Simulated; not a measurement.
# Timings for C2H5AlClF: r²SCAN and PBE0

C2H5AlClF (SMILES C[CH2][Al]([F])[Cl]) has 10 atoms, and is taken here as neutral and with spin multiplicity 3, which need not be its ground state. A run at the PBE0/def2-TZVPD level (248 basis functions) needed 98 s, on 1 thread of an Arm Neoverse V1.

Neighbour distances include: Al–Cl 2.11 Å, Al–F 1.66 Å, Al–C 1.96 Å, C–C 1.54 Å. Single point, run with an electronic-structure code. Settings: def2-TZVPD (248 functions); unrestricted. PBE0 took 98 s on 1 thread of an Arm Neoverse V1. Result: energy −881.27385 hartree.

Another geometry was used too. Neighbour distances include: Al–Cl 2.03 Å, Al–F 1.66 Å, Al–C 2.00 Å, C–C 1.53 Å. Single point, run with an electronic-structure code. Settings: def2-SVP (103 functions); unrestricted; no search from other starts. r²SCAN-D4 took 8.7 s on 1 thread of an Arm Neoverse V1. Result: energy −881.12552 hartree.

The PBE0/def2-TZVPD run was launched with `dft run input.yaml --threads 1 --pin off --max-ram 2610MiB --events-out events.jsonl --progress --plain --runs-dir runs`.

Times are wall-clock times, each measured once on a host shared with other jobs, which makes it rough. The times of the program are those of a development build of December 2026. Unless noted, its times include a search for a lower state from other starts. The results hold for the settings shown, and need not be converged.
